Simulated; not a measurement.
# The cost of calculations on Si3F2

Si3F2 has 5 atoms, and is taken here with a charge of +1 and with spin multiplicity 4, which need not be its ground state. A run at the CCSD(T)/def2-TZVPP level (188 basis functions) finished in 6.5 min, on 4 threads of an Arm Neoverse V1, building on an earlier run. Every run below took under ten minutes.

Neighbour distances: Si–Si 2.47 Å, Si–F 1.62 Å. Single points, computed with an electronic-structure code. Settings: unrestricted; no search from other starts; started from an earlier run. Each one ran with 4 threads of an Arm Neoverse V1.

| Method | Basis | Energy (hartree) | Correlation energy (hartree) | Wall time | Notes |
| --- | --- | --- | --- | --- | --- |
| PBE-D4 | def2-TZVP (173 functions) | −1067.37318 | – | 2.2 s |  |
| r²SCAN-D4 | def2-TZVP (173 functions) | −1067.82016 | – | 6.0 s |  |
| HF | def2-TZVP (173 functions) | −1065.52880 | – | 2.3 s |  |
| BHLYP-D4 | def2-TZVP (173 functions) | −1067.91615 | – | 3.5 s |  |
| PBE0-D4 | def2-TZVP (173 functions) | −1067.43159 | – | 3.4 s |  |
| MP2 | def2-TZVP (173 functions) | −1066.26874 | −0.73993 | 2.7 s | 17 frozen orbitals |
| CCSD(T) | def2-TZVPP (188 functions) | −1066.33758 | −0.80833 | 6.5 min | 17 frozen orbitals |

No ratio to PBE-D4/def2-TZVP is drawn for the higher levels, because of different settings or a start from an earlier run.

The CCSD(T)/def2-TZVPP run was launched with `dft run in.yaml --threads 4 --pin off --events-out ev --progress --plain --max-ram 4787MiB`.

Each time is the wall time of a single run on a host shared with other jobs, which makes it rough. The program was a development build of December 2026, and later builds may differ in speed. The results hold for the settings shown, and need not be converged.
